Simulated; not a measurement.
# CBr4: results and run times by method

CBr4 (SMILES BrBr.Br[C]Br) has 5 atoms, and is taken here as neutral and with spin multiplicity 1. A run at the r²SCAN-D4/def2-SVP level (142 basis functions) finished in 4.5 s, on 2 threads of an Arm Neoverse V2.

Neighbour distances: Br–Br 2.28 Å, C–Br 1.85 Å. No bond of normal length joins CBr2 and Br2, which come within 3.07 Å. Single points, run with an electronic-structure code. Each run used 2 threads of an Arm Neoverse V2.

| Method | Basis | Energy (hartree) | Wall time | Notes |
| --- | --- | --- | --- | --- |
| r²SCAN-D4 | def2-SVP (142 functions) | −10333.26599 | 4.5 s | no search from other starts |
| HF | STO-3G (77 functions) | −10215.93293 | 1.0 s |  |

No ratio is drawn from the two times, since the runs differ in settings.

The r²SCAN-D4/def2-SVP run was launched with `dft run input.yaml --threads 2 --pin off --max-ram 4350MiB --events-out events.jsonl --progress --plain --runs-dir runs`.

Each time is the wall time of a single run on a host shared with other jobs, which makes it rough. The program was a development build of December 2026, and later builds may differ in speed. Unless noted, its times include a search for a lower state from other starts. Results belong to these settings; their convergence is not shown here.
